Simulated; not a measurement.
# Timings for C2H7BrSi: HSE06 and PBE0

C2H7BrSi has 11 atoms, and is taken here with a charge of −1 and with spin multiplicity 2. A run at the PBE0-D3(BJ)/def2-mTZVPP level (136 basis functions) took 6.5 s, on 4 threads of an Intel Xeon 6975P-C (Granite Rapids).

Neighbour distances: C–Br 1.95 Å, Si–C 1.86 to 1.88 Å, Si–H 1.49 Å, C–H 1.09 Å. Single points with forces, computed with an electronic-structure code. Hardware for each run: 4 threads of an Intel Xeon 6975P-C (Granite Rapids).
- HSE06-D3(BJ)-ATM (6-31G*, 92 functions; restricted open-shell): 5.5 s; energy −2943.17453 hartree
- PBE0-D3(BJ) (def2-mTZVPP, 136 functions; unrestricted): 6.5 s; energy −2943.54361 hartree

No ratio is drawn from the two times, since the runs differ in settings.

The PBE0-D3(BJ)/def2-mTZVPP run was launched with `dft run in.yaml --threads 4 --pin off --events-out ev --progress --plain --max-ram 10444MiB`.

Times are wall-clock times, each measured once on a shared host, where other jobs can slow it. The times of the program are those of a development build of December 2026. Unless noted, its times include a search for a lower state from other starts. The results hold for the settings shown, and need not be converged.
